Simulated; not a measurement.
What PBE and RPA@PBE cost for Au5H9

Au5H9 has 14 atoms, and is taken here with a charge of +1 and with spin multiplicity 2. A run at the RPA@PBE/def2-TZVP level (254 basis functions) finished in 34 s, on 4 threads of an Arm Neoverse V2, building on an earlier run.

Neighbour distances: Au–Au 2.74 to 2.83 Å, Au–H 1.59 to 1.86 Å. Single points, run with an electronic-structure code. Settings: def2-TZVP (254 functions); unrestricted; no search from other starts; core potential; started from an earlier run. Each one ran with 4 threads of an Arm Neoverse V2.

Method     Energy (hartree)  Correlation energy (hartree)  Wall time  Notes
PBE-D4     −684.05457        –                             11 s       also forces
B97M-V     −683.76228        –                             44 s
r²SCAN-D4  −684.15125        –                             21 s
BHLYP-D4   −683.12213        –                             18 s
PBE0-D4    −683.81329        –                             27 s
PBE-QIDH   −682.85093        –                             33 s       no frozen orbitals
MP2        −681.20607        −2.33996                      23 s       no frozen orbitals
RPA@PBE    −681.78580        −3.05703                      34 s       no frozen orbitals

No ratio to PBE-D4 is drawn for the higher levels, since the runs differ in settings.

The RPA@PBE run was launched with:
    dft run in.yaml --threads 4 --pin off --events-out ev --progress --plain --max-ram 4787MiB

Times are wall-clock times, each measured once on a host shared with other jobs, which makes it rough. The times of the program are those of a development build of December 2026. Results belong to these settings; their convergence is not shown here.
